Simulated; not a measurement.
# What B97M-V and B3LYP5 cost for GeN4H8

GeN4H8 has 13 atoms, and is taken here with a charge of −1 and with spin multiplicity 2. A run at the B3LYP5/cc-pVTZ-DK level (275 basis functions) needed 23 s, on one NVIDIA H100 GPU and 2 threads of an AMD EPYC 7R13 (Zen 3). Every run below took under a minute.

Neighbour distances: Ge–N 1.82 to 1.83 Å, N–H 1.01 Å. Single points with forces, run with an electronic-structure code.

| Method | Basis | Energy (hartree) | Wall time | Hardware | Notes |
| --- | --- | --- | --- | --- | --- |
| B97M-V | 6-31G (79 functions) | −2299.94104 | 12 s | 2 threads, AMD EPYC 7R13 (Zen 3) | unrestricted |
| B3LYP5 | cc-pVTZ-DK (275 functions) | −2322.64013 | 23 s | 1 × NVIDIA H100 + 2 threads, AMD EPYC 7R13 (Zen 3) | restricted open-shell; scalar-relativistic |

No cost ratio is given, since the runs differ in hardware and settings.

The B3LYP5/cc-pVTZ-DK run was launched with `dft run in.yaml --threads 2 --pin off --events-out ev --progress --plain --max-ram 32768MiB --backend cuda --devices 0, --max-vram 18GiB`.

Times are wall-clock times, each measured once on a host shared with other jobs, which makes it rough. Other jobs may have used the GPU too. The program was a development build of December 2026, and later builds may differ in speed. Unless noted, its times include a search for a lower state from other starts. The results hold for the settings shown, and need not be converged.
